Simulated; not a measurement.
# Timings for Be2H: PBE, CCSDT(Q) and more

Be2H has 3 atoms, and is taken here with a charge of −1 and with spin multiplicity 1. A run at the CCSDT(Q)/aug-cc-pVDZ level (55 basis functions) took 9.5 s, on 1 thread of an Arm Neoverse V1. Every run below took under five minutes.

Neighbour distances: Be–Be 2.15 Å, Be–H 1.35 Å. Single points, computed with an electronic-structure code. Each one ran with 1 thread of an Arm Neoverse V1.

| Method | Basis | Energy (hartree) | Correlation energy (hartree) | Wall time | Notes |
| --- | --- | --- | --- | --- | --- |
| LDA | aug-cc-pVDZ (55 functions) | −29.54125 | – | 9.0 s | unrestricted |
| PBE | aug-cc-pVDZ (55 functions) | −29.91822 | – | 24 s | unrestricted |
| r²SCAN | aug-cc-pVDZ (55 functions) | −29.96530 | – | 61 s | unrestricted; also forces |
| HF | aug-cc-pVDZ (55 functions) | −29.75769 | – | 1.5 s | unrestricted |
| B3LYP | aug-cc-pVDZ (55 functions) | −30.00443 | – | 27 s | unrestricted |
| PBE0 | aug-cc-pVDZ (55 functions) | −29.93141 | – | 18 s | unrestricted; also forces |
| ωB97X-V | aug-cc-pVDZ (55 functions) | −29.97202 | – | 27 s | unrestricted |
| B2PLYP | aug-cc-pVDZ (55 functions) | −29.93857 | – | 27 s | 2 frozen orbitals; unrestricted |
| MP2 | 6-31G* (32 functions) | −29.75964 | −0.07185 | 0.12 s | 2 frozen orbitals; no search from other starts |
| RPA@PBE | aug-cc-pVDZ (55 functions) | −29.93886 | −0.19629 | 72 s | 2 frozen orbitals; unrestricted |
| CCSD(T) | aug-cc-pVDZ (55 functions) | −29.85686 | −0.12170 | 2.5 s | 2 frozen orbitals; also forces |
| CCSDT(Q) | aug-cc-pVDZ (55 functions) | −29.85835 | −0.12319 | 9.5 s | 2 frozen orbitals |

No ratio to PBE/aug-cc-pVDZ is drawn for the higher levels, because of different settings or searches for a lower state. The highest filled level lies above zero in at least one run, where the extra charge is then held only by the finite basis. ⟨S²⟩ of the unrestricted determinant reaches 1.02, against 0.00 for a pure spin state. CCSDT(Q)/aug-cc-pVDZ lies 1.49 millihartree below CCSD(T)/aug-cc-pVDZ.

The CCSDT(Q)/aug-cc-pVDZ run was launched with `dft run in.yaml --threads 1 --pin off --events-out ev --progress --plain --max-ram 2393MiB`.

Times are wall-clock times, each measured once on a shared host, where other jobs can slow it. The times of the program are those of a development build of December 2026. Unless noted, its times include a search for a lower state from other starts. Results belong to these settings; their convergence is not shown here.
